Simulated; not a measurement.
# What r²SCAN and PBE0 cost for AlH4O2Cl

AlH4O2Cl has 8 atoms, and is taken here as neutral and with spin multiplicity 1. A geometry optimisation at the PBE0/6-31G* level (76 basis functions) finished in 94 s, on 1 thread of an Arm Neoverse V1. Every run below took under five minutes.

Neighbour distances at the start: Al–Cl 2.18 Å, Al–O 1.70 Å, O–H 0.96 Å, H–H 0.71 Å. No bond of normal length joins AlH2O2Cl and H2, which come within 2.47 Å. Geometry optimisation, run with an electronic-structure code. Settings: 6-31G* (76 functions). PBE0 took 94 s on 1 thread of an Arm Neoverse V1. Result: energy −855.15126 hartree, dipole 4.21 D.

Neighbour distances at the start: Al–Cl 2.19 Å, Al–O 1.69 Å, O–H 0.96 Å, H–H 0.71 Å. No bond of normal length joins AlH2O2Cl and H2, which come within 2.50 Å. Geometry optimisation, computed with an electronic-structure code. Settings: 6-31G* (76 functions). r²SCAN-D4 took 16 s on 2 threads of an Intel Xeon 6975P-C (Granite Rapids). Result: energy −855.45663 hartree, dipole 0.81 D.

The PBE0 run was launched with `dft run input.yaml --threads 1 --pin off --max-ram 2048MiB --backend cpu --events-out ev --progress --plain --runs-dir out`.

Times are wall-clock times, each measured once on a shared host, where other jobs can slow it. The times of the program are those of a development build of December 2026. Unless noted, its times include a search for a lower state from other starts. The results hold for the settings shown, and need not be converged.
